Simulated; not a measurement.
The cost of calculations on Ti36N36HF

The system is a slab of composition Ti36N36HF. A run at the r²SCAN level (74 atoms, 4×4×1 k mesh) took 2.0 min, on 8 threads of an Intel Xeon 6975P-C (Granite Rapids). Every run below took under five minutes.

Cell: 74 atoms, edges of 8.994, 8.994 and 21.860 Å, angles of 90°. Single points with forces, run with an electronic-structure code. Settings: a 4×4×1 k mesh; no spin polarisation.

Method         Basis        Gap (eV)  Largest force (eV/Å)  Wall time  Hardware
PBE            PAW, 420 eV  none      2.052                 91 s       8 threads, Intel Xeon Platinum 8375C (Ice Lake)
revPBE-D3(BJ)  PAW, 420 eV  none      2.349                 95 s       8 threads, Intel Xeon Platinum 8375C (Ice Lake)
r²SCAN         PAW, 500 eV  none      2.166                 2.0 min    8 threads, Intel Xeon 6975P-C (Granite Rapids)
r²SCAN         PAW, 500 eV  none      2.166                 14 s       1 × NVIDIA H100 + 4 threads, AMD EPYC 7R13 (Zen 3)

No ratio to PBE is drawn for r²SCAN (CPU) or r²SCAN (GPU), since the runs differ in hardware and settings. The forces show that the atoms are well away from equilibrium.

The r²SCAN (CPU) run was launched with:
    dft run input.yaml --threads 8 --pin off --max-ram 15360MiB --backend cpu --events-out ev --progress --plain --runs-dir out

Times are wall-clock times, each measured once on a host shared with other jobs, which makes it rough. Other jobs may have used the GPU too. The times of the program are those of a development build of December 2026. Results belong to these settings; their convergence is not shown here.
